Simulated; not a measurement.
# Timings for C5H6GeN2: r²SCAN, CCSD(T) and more

C5H6GeN2 (SMILES C#Cc1[nH]cn[c]1[GeH3]) has 14 atoms, and is taken here as neutral and with spin multiplicity 1. A run at the CCSD(T)/def2-SVP level (160 basis functions) finished in 2.8 min, on 2 threads of an Intel Xeon at 2.5 GHz (Skylake/Cascade Lake). Every run below took under five minutes.

Neighbour distances include: Ge–C 1.95 Å, C–N 1.32 to 1.39 Å, C–C 1.23 to 1.41 Å, Ge–H 1.55 Å. Single points, computed with an electronic-structure code. Each one ran with 2 threads of an Intel Xeon at 2.5 GHz (Skylake/Cascade Lake).
- MP2 (def2-TZVPP, 349 functions; 16 frozen orbitals): 61 s; energy −2378.55848 hartree, correlation energy −1.43677 hartree
- CCSD(T) (def2-SVP, 160 functions; 16 frozen orbitals): 2.8 min; energy −2377.80724 hartree, correlation energy −1.28479 hartree

No ratio is drawn from the two times, since the runs differ in settings.

Another geometry was used too. Neighbour distances include: Ge–C 1.92 Å, C–N 1.30 to 1.37 Å, C–C 1.20 to 1.40 Å, Ge–H 1.49 Å. Single point, run with an electronic-structure code. Settings: def2-SVP (160 functions); no search from other starts. r²SCAN-D4 took 8.7 s on 2 threads of an Intel Xeon at 2.5 GHz (Skylake/Cascade Lake). Result: energy −2379.90546 hartree, HOMO–LUMO gap 4.38 eV.

The CCSD(T)/def2-SVP run was launched with `dft run input.yaml --threads 2 --pin off --max-ram 5220MiB --events-out events.jsonl --progress --plain --runs-dir runs`.

Times are wall-clock times, each measured once on a shared host, where other jobs can slow it. The program was a development build of December 2026, and later builds may differ in speed. Unless noted, its times include a search for a lower state from other starts. Results belong to these settings; their convergence is not shown here.
